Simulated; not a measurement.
# What wPBEh and LC-ωPBE cost for C2H4

C2H4 (SMILES [CH2][CH2]) has 6 atoms, and is taken here as neutral and with spin multiplicity 5, which need not be its ground state. A run at the LC-ωPBE/aug-cc-pVTZ level (184 basis functions) finished in 10 s, on 4 threads of an Arm Neoverse V1. Every run below took under a minute.

Neighbour distances: C–C 1.44 Å, C–H 1.09 Å. Single points with forces, run with an electronic-structure code. Each one ran with 4 threads of an Arm Neoverse V1.
- wPBEh (def2-mTZVP, 50 functions; restricted open-shell; density fitting): 4.2 s; energy −77.99230 hartree, dipole 3.41 D
- LC-ωPBE (aug-cc-pVTZ, 184 functions; unrestricted): 10 s; energy −78.06532 hartree, dipole 6.83 D

No cost ratio is given, since the runs differ in settings.

The LC-ωPBE/aug-cc-pVTZ run was launched with `dft run in.yaml --threads 4 --pin off --events-out ev --progress --plain --max-ram 10444MiB`.

Each time is the wall time of a single run on a shared host, where other jobs can slow it. The program was a development build of December 2026, and later builds may differ in speed. Unless noted, its times include a search for a lower state from other starts. Results belong to these settings; their convergence is not shown here.
